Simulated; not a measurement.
# CHBCl2: results and run times by method

CHBCl2 has 5 atoms, and is taken here as neutral and with spin multiplicity 1. A run at the r²SCAN-D4/def2-SVP level (69 basis functions) took 1.8 s, on 1 thread of an Arm Neoverse V2. Every run below took under ten seconds.

Neighbour distances: C–Cl 1.63 to 2.18 Å, B–Cl 1.85 Å, B–C 1.39 Å, B–H 1.15 Å. Single points, run with an electronic-structure code. Each run used 1 thread of an Arm Neoverse V2.

| Method | Basis | Energy (hartree) | Wall time | Notes |
| --- | --- | --- | --- | --- |
| r²SCAN-D4 | def2-SVP (69 functions) | −983.42644 | 1.8 s | no search from other starts |
| HF | STO-3G (29 functions) | −971.39127 | 0.14 s |  |

No cost ratio is given, since the runs differ in settings.

The r²SCAN-D4/def2-SVP run was launched with `dft run input.yaml --threads 1 --pin off --max-ram 2610MiB --events-out events.jsonl --progress --plain --runs-dir runs`.

Times are wall-clock times, each measured once on a host shared with other jobs, which makes it rough. The times of the program are those of a development build of December 2026. Unless noted, its times include a search for a lower state from other starts. Results belong to these settings; their convergence is not shown here.
